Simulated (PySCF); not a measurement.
# What BP86 and PBE0 cost for C5H10S

C5H10S (SMILES C=CCCCS) has 16 atoms, and is taken here as neutral and with spin multiplicity 1. An NMR calculation at the PBE0/pcSseg-1 level (159 basis functions) finished in 17 s in PySCF, on 1 thread of an Arm Neoverse V1. Every run below took under a minute.

Neighbour distances: C–S 1.83 Å, C–C 1.32 to 1.53 Å, S–H 1.33 Å, C–H 1.08 to 1.09 Å. NMR calculations, computed with PySCF 2.14.0 (with in-house routines). Settings: density fitting.
- BP86 (aug-pcSseg-1, 253 functions; also field gradients and a triplet excitation): 56 s on 1 thread of an Arm Neoverse V1; mean C shielding 104.7 ppm, mean H shielding 28.52 ppm, HOMO–LUMO gap 4.56 eV
- PBE0 (pcSseg-1, 159 functions; also field gradients): 17 s on 1 thread of an Arm Neoverse V1; mean C shielding 110.7 ppm, mean H shielding 28.71 ppm, HOMO–LUMO gap 6.92 eV
- WP04 (aug-pcSseg-1, 253 functions): 27 s on 1 thread of an Arm Neoverse V2; mean C shielding 98.4 ppm, mean H shielding 29.07 ppm, HOMO–LUMO gap 5.87 eV

No ratio to BP86/aug-pcSseg-1 is drawn for PBE0/pcSseg-1 or WP04/aug-pcSseg-1, since the runs differ in hardware or settings.

Each time is the wall time of a single run on a host shared with other jobs, which makes it rough. Results belong to these settings; their convergence is not shown here.
